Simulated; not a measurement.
# C2H3ClSe at 11 levels of theory: results, times and hardware

C2H3ClSe (SMILES C=C(Cl)[SeH]) has 7 atoms, and is taken here as neutral and with spin multiplicity 1. A run at the CCSD(T)/def2-TZVPP level (194 basis functions) finished in 1.9 min, on 2 threads of an Arm Neoverse V1. Every run below took under five minutes.

Neighbour distances include: C–Se 1.90 Å, C–Cl 1.73 Å, C–C 1.32 Å, Se–H 1.47 Å. Single points, run with an electronic-structure code. Each run used 2 threads of an Arm Neoverse V1.

| Method | Basis | Energy (hartree) | Correlation energy (hartree) | HOMO–LUMO gap (eV) | Dipole (D) | Wall time | Notes |
| --- | --- | --- | --- | --- | --- | --- | --- |
| LDA | def2-TZVPP (194 functions) | −2934.14928 | – | 4.06 | – | 1.6 s |  |
| revPBE-D4 | def2-TZVPP (194 functions) | −2939.49900 | – | 4.12 | – | 2.8 s |  |
| B97M-V | def2-TZVPP (194 functions) | −2939.22623 | – | 4.61 | – | 13 s |  |
| r²SCAN-D4 | def2-TZVPP (194 functions) | −2939.69355 | – | 4.50 | 0.71 | 7.0 s | also forces |
| HSE06-D4 | def2-TZVPP (194 functions) | −2939.24611 | – | 5.37 | – | 4.4 s |  |
| PBE0-D4 | def2-TZVPP (194 functions) | −2939.25555 | – | 6.14 | – | 4.2 s |  |
| r²SCAN0-D4 | def2-TZVPP (194 functions) | −2939.67200 | – | 6.39 | – | 7.0 s |  |
| B2PLYP | def2-TZVPP (194 functions) | −2939.20105 | – | – | – | 7.5 s | 16 frozen orbitals |
| MP2 | def2-QZVPP (363 functions) | −2938.02429 | −1.13129 | – | – | 31 s | 16 frozen orbitals |
| RPA@PBE | def2-TZVPP (194 functions) | −2938.02891 | −1.25123 | – | – | 6.0 s | 16 frozen orbitals |
| CCSD(T) | def2-TZVPP (194 functions) | −2937.68664 | −0.85726 | – | – | 1.9 min | 16 frozen orbitals |

On like hardware and at like settings, B2PLYP/def2-TZVPP took about 4.7 times as long as LDA/def2-TZVPP, RPA@PBE/def2-TZVPP about 3.8 times and CCSD(T)/def2-TZVPP about 73 times. No ratio to LDA/def2-TZVPP is drawn for r²SCAN-D4/def2-TZVPP or MP2/def2-QZVPP, since the runs differ in settings.

The CCSD(T)/def2-TZVPP run was launched with `dft run in.yaml --threads 2 --pin off --events-out ev --progress --plain --max-ram 4352MiB`.

Each time is the wall time of a single run on a host shared with other jobs, which makes it rough. The program was a development build of December 2026, and later builds may differ in speed. Unless noted, its times include a search for a lower state from other starts. Results belong to these settings; their convergence is not shown here.
